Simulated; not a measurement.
# How long does CCSD(T) take for C4H6ClGeN?

C4H6ClGeN (SMILES Clc1cc[nH][c]1[GeH3]) has 13 atoms, and is taken here as neutral and with spin multiplicity 1. A run at the CCSD(T)/def2-SVP level (150 basis functions) took 67 s, on 2 threads of an Arm Neoverse V2. Every run below took under five minutes.

Neighbour distances include: Ge–C 1.94 Å, C–Cl 1.74 Å, C–N 1.37 to 1.38 Å, C–C 1.38 to 1.42 Å. Single points, run with an electronic-structure code. Each one ran with 2 threads of an Arm Neoverse V2.

| Method | Basis | Energy (hartree) | Correlation energy (hartree) | Wall time | Notes |
| --- | --- | --- | --- | --- | --- |
| MP2 | def2-TZVPP (329 functions) | −2745.63443 | −1.29307 | 17 s | 19 frozen orbitals |
| CCSD(T) | def2-SVP (150 functions) | −2744.83118 | −1.14174 | 67 s | 19 frozen orbitals |

No ratio is drawn from the two times, since the runs differ in settings.

Another geometry was used too. Neighbour distances include: Ge–C 1.92 Å, C–Cl 1.71 Å, C–N 1.35 to 1.36 Å, C–C 1.37 to 1.40 Å. Single point, run with an electronic-structure code. Settings: def2-SVP (150 functions); no search from other starts. r²SCAN-D4 took 4.5 s on 2 threads of an Arm Neoverse V2. Result: energy −2747.25869 hartree, HOMO–LUMO gap 5.10 eV.

The CCSD(T)/def2-SVP run was launched with `dft run input.yaml --threads 2 --pin off --max-ram 5220MiB --events-out events.jsonl --progress --plain --runs-dir runs`.

Each time is the wall time of a single run on a host shared with other jobs, which makes it rough. The program was a development build of December 2026, and later builds may differ in speed. Unless noted, its times include a search for a lower state from other starts. Results belong to these settings; their convergence is not shown here.
